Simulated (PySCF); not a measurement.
# What ωB97X-D and PBE0 cost for C7H6N2Se

C7H6N2Se (SMILES Cc1[se]ncc1C=CC#N) has 16 atoms, and is taken here as neutral and with spin multiplicity 1. An NMR calculation at the PBE0/pcSseg-1 level (224 basis functions) needed 97 s in PySCF, on 1 thread of an Intel Xeon at 2.5 GHz. Every run below took under five minutes.

Neighbour distances include: N–Se 1.81 Å, C–Se 1.85 Å, C–N 1.16 to 1.30 Å, C–C 1.35 to 1.49 Å. TDDFT calculation with polarisability, computed with PySCF 2.14.0 (with in-house routines). Settings: def2-SVPD (269 functions); density fitting; continuum solvent, acetonitrile. ωB97X-D (6 singlets) took 2.5 min on 1 thread of an Intel Xeon at 2.5 GHz. Result: lowest singlet excitation 4.40 eV, HOMO–LUMO gap 8.14 eV.

The geometry is the same as above. NMR calculation, run with PySCF 2.14.0 (with in-house routines). Settings: pcSseg-1 (224 functions); density fitting; continuum solvent, cyclohexane. PBE0 took 97 s on 1 thread of an Intel Xeon at 2.5 GHz. Result: mean C shielding 59.8 ppm, mean H shielding 26.13 ppm, HOMO–LUMO gap 4.83 eV.

Each time is the wall time of a single run on a shared host, where other jobs can slow it. Results belong to these settings; their convergence is not shown here.
